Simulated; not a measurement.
# How long does CCSD(T) take for AlH2Se?

AlH2Se has 4 atoms, and is taken here as neutral and with spin multiplicity 2. A run at the CCSD(T)/def2-TZVPP level (118 basis functions) needed 13 s, on 2 threads of an Arm Neoverse V1. Every run below took under a minute.

Neighbour distances: Al–Se 2.33 Å, Se–H 1.47 Å, Al–H 1.60 Å. Single points, computed with an electronic-structure code. Settings: def2-TZVPP (118 functions); unrestricted. Each run used 2 threads of an Arm Neoverse V1.

| Method | Energy (hartree) | Correlation energy (hartree) | Wall time | Notes |
| --- | --- | --- | --- | --- |
| PBE-D4 | −2644.68626 | – | 1.9 s |  |
| r²SCAN-D4 | −2645.14679 | – | 5.5 s |  |
| B3LYP-D4 | −2645.24916 | – | 3.0 s |  |
| PBE0-D4 | −2644.78696 | – | 3.4 s |  |
| ωB97M-V | −2645.02142 | – | 12 s |  |
| CCSD(T) | −2643.30793 | −0.36613 | 13 s | 14 frozen orbitals |

No ratio to PBE-D4 is drawn for the higher levels, because of different settings or searches for a lower state.

The CCSD(T) run was launched with `dft run in.yaml --threads 2 --pin off --events-out ev --progress --plain --max-ram 4352MiB`.

Each time is the wall time of a single run on a host shared with other jobs, which makes it rough. The program was a development build of December 2026, and later builds may differ in speed. Unless noted, its times include a search for a lower state from other starts. The results hold for the settings shown, and need not be converged.
